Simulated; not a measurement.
The cost of calculations on SnH2O3

SnH2O3 has 6 atoms, and is taken here as neutral and with spin multiplicity 1. A run at the CCSD(T)/def2-TZVPP level (171 basis functions) took 47 s, on 4 threads of an Arm Neoverse V1, building on an earlier run. Every run below took under a minute.

Neighbour distances: Sn–O 2.02 to 2.45 Å, O–O 1.49 Å, O–H 0.98 Å. Single points, run with an electronic-structure code. Settings: no search from other starts; core potential; started from an earlier run. Each one ran with 4 threads of an Arm Neoverse V1.

Method      Basis                       Energy (hartree)  Correlation energy (hartree)  HOMO–LUMO gap (eV)  Wall time  Notes
PBE-D4      def2-TZVP (155 functions)   −441.01809        –                             3.15                0.95 s
revPBE-D4   def2-TZVP (155 functions)   −441.23398        –                             3.17                1.0 s
r²SCAN-D4   def2-TZVP (155 functions)   −441.20897        –                             3.60                2.0 s
HSE06-D4    def2-TZVP (155 functions)   −440.98847        –                             4.60                1.4 s
r²SCANh-D4  def2-TZVP (155 functions)   −441.17634        –                             4.44                2.3 s
ωB97X-V     def2-TZVP (155 functions)   −441.13076        –                             9.61                3.4 s
MP2         def2-TZVP (155 functions)   −440.16868        −1.03600                      –                   1.2 s      7 frozen orbitals
RPA@PBE     def2-TZVP (155 functions)   −440.58489        −1.52181                      –                   2.6 s      7 frozen orbitals
CCSD(T)     def2-TZVPP (171 functions)  −440.21136        −1.07575                      –                   47 s       7 frozen orbitals

No ratio to PBE-D4/def2-TZVP is drawn for the higher levels, because of different settings or a start from an earlier run.

The CCSD(T)/def2-TZVPP run was launched with:
    dft run in.yaml --threads 4 --pin off --events-out ev --progress --plain --max-ram 3916MiB

Each time is the wall time of a single run on a shared host, where other jobs can slow it. The times of the program are those of a development build of December 2026. The results hold for the settings shown, and need not be converged.
